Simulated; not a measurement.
# What PBE and RPA@PBE cost for Au6O2

Au6O2 has 8 atoms, and is taken here as neutral and with spin multiplicity 1. A run at the RPA@PBE/def2-TZVP level (302 basis functions) finished in 86 s, on 4 threads of an Arm Neoverse V2, building on an earlier run.

Neighbour distances: Au–Au 2.63 to 3.19 Å, Au–O 1.98 Å. Single points, computed with an electronic-structure code. Settings: def2-TZVP (302 functions); no search from other starts; core potential; started from an earlier run. Each one ran with 4 threads of an Arm Neoverse V2.

| Method | Energy (hartree) | Correlation energy (hartree) | HOMO–LUMO gap (eV) | Dipole (D) | Wall time | Notes |
| --- | --- | --- | --- | --- | --- | --- |
| PBE-D4 | −965.14902 | – | 0.23 | 2.03 | 12 s | also forces |
| revPBE-D4 | −965.51671 | – | 0.23 | – | 11 s |  |
| r²SCAN-D4 | −965.30609 | – | 0.36 | – | 25 s |  |
| CAM-B3LYP-D4 | −964.62368 | – | 3.89 | – | 34 s |  |
| PBE0-D4 | −964.78852 | – | 1.99 | – | 31 s |  |
| ωB97X-V | −964.65315 | – | 5.32 | – | 61 s |  |
| MP2 | −961.70497 | −3.32640 | – | – | 66 s | 2 frozen orbitals |
| RPA@PBE | −962.36796 | −4.18733 | – | – | 86 s | 2 frozen orbitals |

No ratio to PBE-D4 is drawn for the higher levels, since the runs differ in settings.

The RPA@PBE run was launched with `dft run in.yaml --threads 4 --pin off --events-out ev --progress --plain --max-ram 4787MiB`.

Each time is the wall time of a single run on a shared host, where other jobs can slow it. The program was a development build of December 2026, and later builds may differ in speed. Results belong to these settings; their convergence is not shown here.
